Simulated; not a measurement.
# The cost of calculations on C4H2FNO

C4H2FNO (SMILES N#CC1=COC1F) has 9 atoms, and is taken here as neutral and with spin multiplicity 1. A run at the CCSD(T)/def2-SVP level (108 basis functions) needed 14 s, on 2 threads of an Intel Xeon at 2.7 GHz. Every run below took under a minute.

Neighbour distances include: C–F 1.34 Å, C–O 1.37 to 1.48 Å, C–N 1.18 Å, C–C 1.37 to 1.53 Å. Single points, computed with an electronic-structure code. Hardware for each run: 2 threads of an Intel Xeon at 2.7 GHz.
- MP2 (def2-TZVPP, 245 functions; 7 frozen orbitals): 9.0 s; energy −382.72699 hartree, correlation energy −1.28311 hartree
- CCSD(T) (def2-SVP, 108 functions; 7 frozen orbitals): 14 s; energy −382.08250 hartree, correlation energy −1.09265 hartree

No cost ratio is given, since the runs differ in settings.

Another geometry was used too. Neighbour distances include: C–F 1.34 Å, C–O 1.37 to 1.44 Å, C–N 1.15 Å, C–C 1.35 to 1.52 Å. Single point, computed with an electronic-structure code. Settings: def2-SVP (108 functions); no search from other starts. r²SCAN-D4 took 2.2 s on 2 threads of an Intel Xeon at 2.7 GHz. Result: energy −382.86462 hartree.

The CCSD(T)/def2-SVP run was launched with `dft run input.yaml --threads 2 --pin off --max-ram 4350MiB --events-out events.jsonl --progress --plain --runs-dir runs`.

Times are wall-clock times, each measured once on a host shared with other jobs, which makes it rough. The times of the program are those of a development build of December 2026. Unless noted, its times include a search for a lower state from other starts. Results belong to these settings; their convergence is not shown here.
